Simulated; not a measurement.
# GaSiPH2F2: results and run times by method

GaSiPH2F2 (SMILES [F][Ga]([F])[Si]P) has 7 atoms, and is taken here as neutral and with spin multiplicity 1. A run at the r²SCAN-D4/def2-SVP level (106 basis functions) needed 1.2 s, on 2 threads of an Intel Xeon 6975P-C (Granite Rapids). Every run below took under ten seconds.

Neighbour distances: Ga–Si 2.49 Å, Ga–F 1.81 Å, Si–P 2.26 Å, P–H 1.40 Å. Single points, run with an electronic-structure code. Each run used 2 threads of an Intel Xeon 6975P-C (Granite Rapids).
- r²SCAN-D4 (def2-SVP, 106 functions; no search from other starts): 1.2 s; energy −2755.88816 hartree, HOMO–LUMO gap 1.72 eV
- HF (STO-3G, 48 functions): 0.32 s; energy −2720.58311 hartree

No cost ratio is given, since the runs differ in settings.

The r²SCAN-D4/def2-SVP run was launched with `dft run input.yaml --threads 2 --pin off --max-ram 4350MiB --events-out events.jsonl --progress --plain --runs-dir runs`.

Times are wall-clock times, each measured once on a host shared with other jobs, which makes it rough. The times of the program are those of a development build of December 2026. Unless noted, its times include a search for a lower state from other starts. Results belong to these settings; their convergence is not shown here.
